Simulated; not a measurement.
# Timings for CH3SSi: PBE, CCSD(T) and more

CH3SSi has 6 atoms, and is taken here with a charge of +1 and with spin multiplicity 1. A run at the CCSD(T)/def2-TZVPP level (157 basis functions) finished in 13 s, on 2 threads of an Intel Xeon Platinum 8559C (Emerald Rapids).

Neighbour distances include: Si–S 2.31 Å, C–S 1.63 Å, S–H 1.38 Å, Si–H 1.52 Å. Single points, run with an electronic-structure code. Settings: def2-TZVPP (157 functions). Each one ran with 2 threads of an Intel Xeon Platinum 8559C (Emerald Rapids).

| Method | Energy (hartree) | Correlation energy (hartree) | HOMO–LUMO gap (eV) | Wall time | Notes |
| --- | --- | --- | --- | --- | --- |
| PBE-D4 | −726.79914 | – | – | 1.5 s |  |
| r²SCAN-D4 | −727.08058 | – | – | 2.3 s |  |
| B3LYP-D4 | −727.21452 | – | – | 1.8 s |  |
| PBE0-D4 | −726.85438 | – | 3.74 | 1.7 s |  |
| ωB97M-V | −727.10572 | – | – | 4.3 s |  |
| CCSD(T) | −726.15669 | −0.47673 | – | 13 s | 11 frozen orbitals |

On like hardware and at like settings, r²SCAN-D4 took about 1.5 times as long as PBE-D4, ωB97M-V about 2.9 times and CCSD(T) about 8.9 times.

The CCSD(T) run was launched with `dft run in.yaml --threads 2 --pin off --events-out ev --progress --plain --max-ram 4352MiB`.

Each time is the wall time of a single run on a shared host, where other jobs can slow it. The program was a development build of December 2026, and later builds may differ in speed. Unless noted, its times include a search for a lower state from other starts. The results hold for the settings shown, and need not be converged.
